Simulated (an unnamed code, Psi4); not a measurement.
C3H3N: results and run times by method

C3H3N has 7 atoms, and is taken here with a charge of −1 and with spin multiplicity 2.

Neighbour distances: C–N 1.23 Å, C–C 1.27 to 1.31 Å, N–H 1.02 Å, C–H 1.09 Å. Single points, computed with Psi4 1.11. Settings: 6-311+G** (106 functions); unrestricted. Hardware for each run: 1 thread of an Intel Xeon Platinum 8375C (Ice Lake).

Method  Energy (hartree)  Wall time  Notes
PBE     −170.61728        50 s       also forces
TPSS    −170.85714        2.4 min

No cost ratio is given, since the runs differ in settings. The highest filled level lies above zero in at least one run, where the extra charge is then held only by the finite basis.

The geometry is the same as above. Single point, computed with the unnamed code. Settings: 6-31G* (66 functions); unrestricted. B3LYP result: energy −170.75144 hartree.

The highest filled level lies above zero in at least one run, where the extra charge is then held only by the finite basis.

The B3LYP/6-31G* run was launched with:
    dft run input.yaml --threads 1 --pin off --max-ram 2610MiB --events-out events.jsonl --progress --plain --runs-dir runs

Times are wall-clock times, each measured once on a host shared with other jobs, which makes it rough. The unnamed code was a development build of December 2026. Results belong to these settings; their convergence is not shown here.
